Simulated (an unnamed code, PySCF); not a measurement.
# What r²SCAN and CCSD(T) cost for C6H9B

C6H9B (SMILES C=C1C=C(C)BC1) has 16 atoms, and is taken here as neutral and with spin multiplicity 1. A run at the CCSD(T)/def2-SVP level (143 basis functions) took 20 s in the unnamed code, on 4 threads of an Arm Neoverse V2.

Neighbour distances: C–C 1.36 to 1.52 Å, B–C 1.55 to 1.58 Å, C–H 1.10 to 1.11 Å, B–H 1.22 Å. Single points, run with the unnamed code. Each one ran with 4 threads of an Arm Neoverse V2.
- MP2 (def2-TZVPP, 343 functions; 7 frozen orbitals): 7.5 s; energy −258.26398 hartree, correlation energy −1.07218 hartree
- CCSD(T) (def2-SVP, 143 functions; 7 frozen orbitals): 20 s; energy −257.90557 hartree, correlation energy −0.98981 hartree

No cost ratio is given, since the runs differ in settings.

Another geometry was used too. Neighbour distances: C–C 1.33 to 1.51 Å, B–C 1.54 to 1.58 Å, C–H 1.08 to 1.09 Å, B–H 1.17 Å. NMR calculation with field gradients, a triplet excitation and fields on a grid, computed with PySCF 2.14.0 (with in-house routines). Settings: pcSseg-1 (164 functions); density fitting; PBE0. Result: mean C shielding 73.2 ppm, mean H shielding 27.52 ppm, HOMO–LUMO gap 4.98 eV.

Neighbour distances: C–C 1.33 to 1.51 Å, B–C 1.54 to 1.58 Å, C–H 1.08 to 1.09 Å, B–H 1.17 Å. Single point, computed with the unnamed code. Settings: def2-SVP (143 functions); no search from other starts. r²SCAN-D4 took 1.5 s on 4 threads of an Arm Neoverse V2. Result: energy −258.51981 hartree.

The CCSD(T)/def2-SVP run was launched with `dft run input.yaml --threads 4 --pin off --max-ram 7830MiB --events-out events.jsonl --progress --plain --runs-dir runs`.

Each time is the wall time of a single run on a shared host, where other jobs can slow it. The unnamed code was a development build of December 2026, and later builds may differ in speed. Unless noted, its times include a search for a lower state from other starts. The results hold for the settings shown, and need not be converged.
